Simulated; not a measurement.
Timings for C2H4SSi: PBE, CCSD(T) and more

C2H4SSi has 8 atoms, and is taken here as neutral and with spin multiplicity 1. A run at the CCSD(T)/def2-TZVPP level (202 basis functions) needed 79 s, on 2 threads of an Arm Neoverse V1.

Neighbour distances include: Si–S 2.39 Å, Si–C 1.98 to 2.21 Å, C–C 1.27 Å, S–H 1.34 to 1.35 Å. Single points, run with an electronic-structure code. Settings: def2-TZVPP (202 functions). Hardware for each run: 2 threads of an Arm Neoverse V1.

Method     Energy (hartree)  Correlation energy (hartree)  HOMO–LUMO gap (eV)  Wall time  Notes
PBE-D4     −765.78185        –                             –                   2.8 s
r²SCAN-D4  −766.09466        –                             –                   6.5 s
B3LYP-D4   −766.24938        –                             –                   3.8 s
PBE0-D4    −765.84164        –                             5.06                4.3 s
ωB97M-V    −766.12074        –                             –                   13 s
CCSD(T)    −765.10213        −0.68694                      –                   79 s       12 frozen orbitals

With matching settings and hardware, r²SCAN-D4 took about 2.4 times as long as PBE-D4, ωB97M-V about 4.5 times and CCSD(T) about 28 times.

The CCSD(T) run was launched with:
    dft run in.yaml --threads 2 --pin off --events-out ev --progress --plain --max-ram 4352MiB

Each time is the wall time of a single run on a host shared with other jobs, which makes it rough. The program was a development build of December 2026, and later builds may differ in speed. Unless noted, its times include a search for a lower state from other starts. Results belong to these settings; their convergence is not shown here.
